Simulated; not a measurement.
# Timings for Ba5S5: PBE, PBE0 and more

Ba5S5 has 10 atoms, and is taken here as neutral and with spin multiplicity 1. A run at the PBE0-D4/def2-TZVP level (385 basis functions) took 32 s, on 4 threads of an Arm Neoverse V1. Every run below took under a minute.

Neighbour distances: Ba–Ba 4.25 to 4.36 Å, Ba–S 2.86 to 3.73 Å. Single points, run with an electronic-structure code. Settings: def2-TZVP (385 functions); no search from other starts; core potential. Each one ran with 4 threads of an Arm Neoverse V1.

| Method | Energy (hartree) | HOMO–LUMO gap (eV) | Wall time | Notes |
| --- | --- | --- | --- | --- |
| PBE-D4 | −2118.44169 | 1.95 | 16 s | started from an earlier run |
| HF | −2113.95779 | 6.24 | 26 s | started from an earlier run |
| PBE0-D4 | −2118.49903 | 3.23 | 32 s |  |

No ratio to PBE-D4 is drawn for PBE0-D4, since the runs differ in settings.

The PBE0-D4 run was launched with `dft run in.yaml --threads 4 --pin off --events-out ev --progress --plain --max-ram 6963MiB`.

Each time is the wall time of a single run on a shared host, where other jobs can slow it. The times of the program are those of a development build of December 2026. The results hold for the settings shown, and need not be converged.
